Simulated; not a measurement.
# Timings for C2H2: PBE and PBE0

C2H2 has 4 atoms, and is taken here as neutral and with spin multiplicity 1. A geometry optimisation at the PBE0/def2-SVP level (38 basis functions) needed 2.7 s, on 1 thread of an Intel Xeon 6975P-C (Granite Rapids).

Neighbour distances at the start: C–C 1.19 Å, C–H 1.05 to 1.21 Å. Geometry optimisation, run with an electronic-structure code. Settings: def2-SVP (38 functions). PBE0 took 2.7 s on 1 thread of an Intel Xeon 6975P-C (Granite Rapids). Result: energy −77.09682 hartree, dipole 2.99 D.

Neighbour distances at the start: C–C 1.20 Å, C–H 1.05 to 1.06 Å. Geometry optimisation, computed with an electronic-structure code. Settings: def2-SVP (38 functions). PBE-D4 took 2.5 s on 2 threads of an Arm Neoverse V1. Result: energy −77.09240 hartree, dipole 2.97 D.

The PBE0 run was launched with `dft run input.yaml --threads 1 --pin off --max-ram 2048MiB --backend cpu --events-out ev --progress --plain --runs-dir out`.

Times are wall-clock times, each measured once on a host shared with other jobs, which makes it rough. The program was a development build of December 2026, and later builds may differ in speed. Unless noted, its times include a search for a lower state from other starts. The results hold for the settings shown, and need not be converged.
